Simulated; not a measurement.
# How long does PBE0 take for C4H12Br2N2Ti?

C4H12Br2N2Ti has 21 atoms, and is taken here with a charge of +1 and with spin multiplicity 2. A run at the PBE0-D4/def2-TZVP level (399 basis functions) took 93 s, on 4 threads of an Arm Neoverse V1.

Neighbour distances include: Ti–Br 2.38 to 2.40 Å, Ti–N 1.84 Å, Ti–C 2.75 to 2.80 Å, C–N 1.44 to 1.45 Å. Single points, computed with an electronic-structure code. Settings: def2-TZVP (399 functions); unrestricted; no search from other starts. Each run used 4 threads of an Arm Neoverse V1.
- PBE-D4 (started from an earlier run): 35 s; energy −6265.61428 hartree
- BHLYP-D4 (started from an earlier run): 83 s; energy −6266.70245 hartree
- PBE0-D4: 93 s; energy −6265.81165 hartree

No ratio to PBE-D4 is drawn for BHLYP-D4 or PBE0-D4, because of different settings or a start from an earlier run.

The PBE0-D4 run was launched with `dft run in.yaml --threads 4 --pin off --events-out ev --progress --plain --max-ram 6963MiB`.

Times are wall-clock times, each measured once on a host shared with other jobs, which makes it rough. The program was a development build of December 2026, and later builds may differ in speed. The results hold for the settings shown, and need not be converged.
